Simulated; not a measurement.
# C2H7NSi: results and run times by method

C2H7NSi (SMILES CC[Si]N) has 11 atoms, and is taken here as neutral and with spin multiplicity 1. A run at the CCSD(T)/cc-pVDZ level (95 basis functions) took 25 s, on 1 thread of an Arm Neoverse V2. Every run below took under five minutes.

Neighbour distances include: Si–N 1.71 Å, Si–C 1.91 Å, C–C 1.52 Å, N–H 1.01 Å. Single points, computed with an electronic-structure code. Settings: cc-pVDZ (95 functions). Each run used 1 thread of an Arm Neoverse V2.

| Method | Energy (hartree) | Correlation energy (hartree) | HOMO–LUMO gap (eV) | Wall time | Notes |
| --- | --- | --- | --- | --- | --- |
| BLYP | −424.58062 | – | 3.13 | 6.9 s |  |
| PBE | −424.32754 | – | 3.10 | 6.9 s |  |
| r²SCAN | −424.55188 | – | 3.42 | 13 s |  |
| HF | −423.18930 | – | 10.69 | 3.3 s |  |
| B3LYP | −424.68365 | – | 4.65 | 9.0 s |  |
| PBE0 | −424.37828 | – | 5.00 | 8.1 s |  |
| ωB97M-V | −424.57047 | – | 9.13 | 72 s |  |
| B2PLYP | −424.38104 | – | – | 13 s | 8 frozen orbitals |
| MP2 | −423.73855 | −0.54924 | – | 3.9 s | 8 frozen orbitals |
| CCSD(T) | −423.81014 | −0.62084 | – | 25 s | 8 frozen orbitals |

With matching settings and hardware, ωB97M-V took about 10 times as long as PBE, B2PLYP about 1.9 times and MP2 about 0.57 times. A ratio under one can come from fewer iterations or a quieter host. No ratio to PBE is drawn for CCSD(T), since the runs differ in settings. MP2 gives 88 % of the correlation energy of CCSD(T).

Neighbour distances at the start include: Si–N 1.74 Å, Si–C 1.93 Å, C–C 1.52 Å, N–H 1.01 Å. Geometry optimisation, run with an electronic-structure code. Settings: def2-TZVP (172 functions). PBE0-D4 took 38 s on one NVIDIA H100 GPU and 2 threads of an AMD EPYC 7R13 (Zen 3). Result: energy −424.44574 hartree, dipole 2.11 D.

The CCSD(T)/cc-pVDZ run was launched with `dft run molecule.yaml --threads 1 --pin off --max-ram 2610MiB --events-out events.jsonl --progress --plain --runs-dir runs`.

Each time is the wall time of a single run on a host shared with other jobs, which makes it rough. Other jobs may have used the GPU too. The program was a development build of December 2026, and later builds may differ in speed. Unless noted, its times include a search for a lower state from other starts. Results belong to these settings; their convergence is not shown here.
